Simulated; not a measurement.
# NbBr4: results and run times by method

NbBr4 has 5 atoms, and is taken here as neutral and with spin multiplicity 2. A run at the RPA@PBE/def2-TZVP level (232 basis functions) took 15 s, on 4 threads of an AMD EPYC 7B13 (Zen 3), building on an earlier run. Every run below took under a minute.

Neighbour distances: Nb–Br 2.43 Å. Single points, computed with an electronic-structure code. Settings: def2-TZVP (232 functions); unrestricted; no search from other starts; core potential; started from an earlier run. Each run used 4 threads of an AMD EPYC 7B13 (Zen 3).

| Method | Energy (hartree) | Correlation energy (hartree) | Wall time | Notes |
| --- | --- | --- | --- | --- |
| PBE-D4 | −10352.34184 | – | 14 s |  |
| r²SCAN-D4 | −10353.83355 | – | 34 s |  |
| HF | −10346.29492 | – | 15 s |  |
| B3LYP-D4 | −10353.99419 | – | 23 s |  |
| PBE0-D4 | −10352.65642 | – | 25 s | also forces |
| r²SCANh-D4 | −10353.80996 | – | 37 s |  |
| MP2 | −10347.75392 | −1.45900 | 16 s | 36 frozen orbitals |
| RPA@PBE | −10348.32113 | −2.13151 | 15 s | 36 frozen orbitals |

No ratio to PBE-D4 is drawn for the higher levels, because of different settings or a start from an earlier run.

The RPA@PBE run was launched with `dft run in.yaml --threads 4 --pin off --events-out ev --progress --plain --max-ram 4787MiB`.

Times are wall-clock times, each measured once on a shared host, where other jobs can slow it. The times of the program are those of a development build of December 2026. The results hold for the settings shown, and need not be converged.
